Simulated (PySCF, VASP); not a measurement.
P4 at 3 levels of theory: results, times and hardware

The system is P4 in a periodic box. A run at the G₀W₀@PBE0 level (4 atoms, 1×1×1 k mesh) needed 24 s in PySCF, on 2 threads of an Intel Xeon at 2.7 GHz, building on an earlier run.

Cell: 4 atoms, edges of 12.000, 12.000 and 11.000 Å, angles of 90°. Single points, run with PySCF 2.14.0. Settings: Gaussian basis cc-pvdz (all-electron); a 1×1×1 k mesh; no spin polarisation; integrals read from an earlier run. Each run used 2 threads of an Intel Xeon at 2.7 GHz.

Method     Gap (eV)  Correlation energy (eV/atom)  Wall time  Notes
RPA@PBE    –         −4.805                        31 s       20 frozen bands; time includes a second solve with a finite-size correction
G₀W₀@PBE0  10.55     –                             24 s       20 frozen bands

No ratio is drawn from the two times, because of a start from an earlier run. The 10.55 eV of G₀W₀@PBE0 is a quasiparticle gap; its starting point has 7.05 eV.

Cell: 4 atoms, edges of 12.000, 12.000 and 11.000 Å, angles of 90°. Its atoms' positions may differ from those above. Single point with forces, computed with VASP 6.6.1. Settings: plane waves to 460 eV with PAW (P); a 1×1×1 k mesh; no spin polarisation; PBEsol, with 1 MPI rank on an Intel Xeon Platinum 8488C (Sapphire Rapids). Result: gap 5.02 eV, largest force 0.827 eV/Å.

The forces show that the atoms are well away from equilibrium.

The G₀W₀@PBE0 run was launched with:
    OMP_NUM_THREADS=2 python -u run.py > log

Times are wall-clock times, each measured once on a host shared with other jobs, which makes it rough. Gaps lie between the cell's highest filled and lowest empty level on the k mesh. The results hold for the settings shown, and need not be converged.
